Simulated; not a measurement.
# What r²SCAN and CCSD(T) cost for Si3NH9S

Si3NH9S (SMILES N[SiH2][SiH]([SiH3])S) has 14 atoms, and is taken here as neutral and with spin multiplicity 1. A run at the CCSD(T)/def2-SVP level (131 basis functions) finished in 39 s, on 2 threads of an Intel Xeon at 2.5 GHz (Skylake/Cascade Lake). Every run below took under a minute.

Neighbour distances include: Si–S 2.18 Å, Si–Si 2.35 Å, Si–N 1.75 Å, S–H 1.36 Å. Single points, run with an electronic-structure code. Each one ran with 2 threads of an Intel Xeon at 2.5 GHz (Skylake/Cascade Lake).

| Method | Basis | Energy (hartree) | Correlation energy (hartree) | Wall time | Notes |
| --- | --- | --- | --- | --- | --- |
| MP2 | def2-TZVPP (325 functions) | −1324.91187 | −0.77348 | 44 s | 21 frozen orbitals |
| CCSD(T) | def2-SVP (131 functions) | −1324.32874 | −0.70808 | 39 s | 21 frozen orbitals |

No ratio is drawn from the two times, since the runs differ in settings.

Another geometry was used too. Neighbour distances include: Si–S 2.19 Å, Si–Si 2.31 to 2.33 Å, Si–N 1.73 Å, S–H 1.32 Å. Single point, run with an electronic-structure code. Settings: def2-SVP (131 functions); no search from other starts. r²SCAN-D4 took 8.2 s on 2 threads of an Intel Xeon at 2.5 GHz (Skylake/Cascade Lake). Result: energy −1326.29269 hartree, HOMO–LUMO gap 4.64 eV.

The CCSD(T)/def2-SVP run was launched with `dft run input.yaml --threads 2 --pin off --max-ram 5220MiB --events-out events.jsonl --progress --plain --runs-dir runs`.

Times are wall-clock times, each measured once on a host shared with other jobs, which makes it rough. The times of the program are those of a development build of December 2026. Unless noted, its times include a search for a lower state from other starts. Results belong to these settings; their convergence is not shown here.
